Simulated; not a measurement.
# The cost of calculations on CoGa11HO18

The system is a supercell of composition CoGa11HO18. A run at the r²SCAN level (31 atoms, 1×1×1 shifted k mesh) finished in 1.7 min, on 8 threads of an AMD EPYC 7R43 (Zen 3).

Cell: 31 atoms, edges of 9.250, 5.877 and 6.416 Å, angles of 103.3°, 103.9° and 90°, 10.61 Å³ per atom. Single points with forces, computed with an electronic-structure code. Settings: a 1×1×1 shifted k mesh; spin-polarised; total moment held. Each one ran with 8 threads of an AMD EPYC 7R43 (Zen 3).

| Method | Basis | Gap (eV) | Largest force (eV/Å) | Net moment (μB) | Wall time |
| --- | --- | --- | --- | --- | --- |
| LDA | PAW (an earlier set), 420 eV | 0.30 | 0.305 | 1.00 | 11 s |
| PBE | PAW (an earlier set), 550 eV | 0.74 | 0.131 | 1.00 | 22 s |
| r²SCAN | PAW (an earlier set), 500 eV | 1.50 | – | 1.00 | 1.7 min |

No ratio to PBE is drawn for r²SCAN, since the runs differ in settings.

The r²SCAN run was launched with `dft run input.yaml --threads 8 --pin off --max-ram 18841MiB --backend cpu --events-out ev --progress --plain --runs-dir out`.

Times are wall-clock times, each measured once on a host shared with other jobs, which makes it rough. The program was a development build of December 2026, and later builds may differ in speed. With spin, its times can include a search for a lower state. Gaps lie between the cell's highest filled and lowest empty level on the k mesh. The 1×1×1 mesh is coarse, and a denser one would cost more. Some runs may not have reached the lowest state. The results hold for the settings shown, and need not be converged.
